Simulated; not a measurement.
GeSiH2ICl: results and run times by method

GeSiH2ICl has 6 atoms, and is taken here as neutral and with spin multiplicity 1. A run at the CCSD(T)/def2-SVP level (104 basis functions) finished in 10 s, on 2 threads of an Arm Neoverse V2. Every run below took under a minute.

Neighbour distances include: Ge–I 3.12 Å, Si–I 2.60 Å, Ge–Cl 2.26 Å, Ge–Si 2.52 Å. Single points, run with an electronic-structure code. Settings: core potential. Each one ran with 2 threads of an Arm Neoverse V2.

Method   Basis                       Energy (hartree)  Correlation energy (hartree)  Wall time  Notes
MP2      def2-TZVPP (210 functions)  −3122.74930       −1.03626                      6.3 s      23 frozen orbitals
CCSD(T)  def2-SVP (104 functions)    −3121.78455       −0.60922                      10 s       23 frozen orbitals

No cost ratio is given, since the runs differ in settings.

Another geometry was used too. Neighbour distances include: Ge–I 2.83 Å, Si–I 2.68 Å, Ge–Cl 2.19 Å, Ge–Si 2.47 Å. Single point, computed with an electronic-structure code. Settings: def2-SVP (104 functions); no search from other starts; core potential. r²SCAN-D4 took 2.2 s on 2 threads of an Arm Neoverse V2. Result: energy −3125.22263 hartree.

The CCSD(T)/def2-SVP run was launched with:
    dft run input.yaml --threads 2 --pin off --max-ram 4350MiB --events-out events.jsonl --progress --plain --runs-dir runs

Each time is the wall time of a single run on a shared host, where other jobs can slow it. The times of the program are those of a development build of December 2026. Unless noted, its times include a search for a lower state from other starts. Results belong to these settings; their convergence is not shown here.
